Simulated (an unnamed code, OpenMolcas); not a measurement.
# C8H18: TPSSh and B3LYP

C8H18 (SMILES CCCCC(C)(C)C) has 26 atoms, and is taken here as neutral and with spin multiplicity 3, which need not be its ground state. A run at the B3LYP-D4/def2-TZVP level (356 basis functions) took 2.4 min in the unnamed code, on 4 threads of an Intel Xeon at 2.7 GHz.

Neighbour distances: C–C 1.53 to 1.55 Å, C–H 1.09 to 1.10 Å. Single point with forces, run with the unnamed code. Settings: def2-TZVP (356 functions); unrestricted. B3LYP-D4 took 2.4 min on 4 threads of an Intel Xeon at 2.7 GHz. Result: energy −315.56088 hartree, dipole 1.07 D.

Another geometry was used too. Neighbour distances: C–C 1.52 to 1.54 Å, C–H 1.09 to 1.10 Å. Single point, run with OpenMolcas 26.06. Settings: 6-31G (108 functions); unrestricted; TPSSh. Result: energy −315.32008 hartree, dipole 1.25 D.

The B3LYP-D4/def2-TZVP run was launched with `dft run input.yaml --threads 4 --pin off --max-ram 11264MiB --backend cpu --events-out ev --progress --plain --runs-dir out`.

Times are wall-clock times, each measured once on a shared host, where other jobs can slow it. The unnamed code was a development build of December 2026, and later builds may differ in speed. Unless noted, its times include a search for a lower state from other starts. The results hold for the settings shown, and need not be converged.
